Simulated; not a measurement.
# InPH6O3: results and run times by method

InPH6O3 has 11 atoms, and is taken here as neutral and with spin multiplicity 3, which need not be its ground state. A run at the PBE0/def2-SVPD level (173 basis functions) needed 30 s, on 2 threads of an Arm Neoverse V1. Every run below took under a minute.

Neighbour distances include: In–O 2.14 to 2.25 Å, P–O 1.52 to 1.55 Å, In–H 1.71 to 1.72 Å, P–H 1.42 Å. Single point, run with an electronic-structure code. Settings: def2-SVPD (173 functions); unrestricted; core potential. PBE0 took 30 s on 2 threads of an Arm Neoverse V1. Result: energy −759.98327 hartree.

Another geometry was used too. Neighbour distances include: In–O 2.08 to 2.26 Å, P–O 1.49 to 1.53 Å, In–H 1.67 to 1.68 Å, P–H 1.39 Å. Single point, computed with an electronic-structure code. Settings: def2-SVP (116 functions); unrestricted; no search from other starts; core potential. r²SCAN-D4 took 6.9 s on 2 threads of an Arm Neoverse V1. Result: energy −760.24994 hartree.

The PBE0/def2-SVPD run was launched with `dft run input.yaml --threads 2 --pin off --max-ram 5220MiB --events-out events.jsonl --progress --plain --runs-dir runs`.

Times are wall-clock times, each measured once on a host shared with other jobs, which makes it rough. The times of the program are those of a development build of December 2026. Unless noted, its times include a search for a lower state from other starts. The results hold for the settings shown, and need not be converged.
